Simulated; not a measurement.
# What HF and r²SCAN cost for AlSi2H4Cl

AlSi2H4Cl has 8 atoms, and is taken here as neutral and with spin multiplicity 1. A run at the r²SCAN-D4/def2-SVP level (92 basis functions) took 7.2 s, on 1 thread of an AMD EPYC (Zen 3). Every run below took under ten seconds.

Neighbour distances include: Al–Cl 2.04 Å, Si–Si 2.31 Å, Al–Si 2.57 to 2.85 Å, Si–H 1.51 Å. Single points, run with an electronic-structure code. Hardware for each run: 1 thread of an AMD EPYC (Zen 3).

| Method | Basis | Energy (hartree) | HOMO–LUMO gap (eV) | Wall time | Notes |
| --- | --- | --- | --- | --- | --- |
| r²SCAN-D4 | def2-SVP (92 functions) | −1283.40874 | 1.09 | 7.2 s | no search from other starts |
| HF | STO-3G (40 functions) | −1266.98905 | – | 1.2 s |  |

No ratio is drawn from the two times, since the runs differ in settings.

The r²SCAN-D4/def2-SVP run was launched with `dft run input.yaml --threads 1 --pin off --max-ram 2610MiB --events-out events.jsonl --progress --plain --runs-dir runs`.

Each time is the wall time of a single run on a shared host, where other jobs can slow it. The times of the program are those of a development build of December 2026. Unless noted, its times include a search for a lower state from other starts. The results hold for the settings shown, and need not be converged.
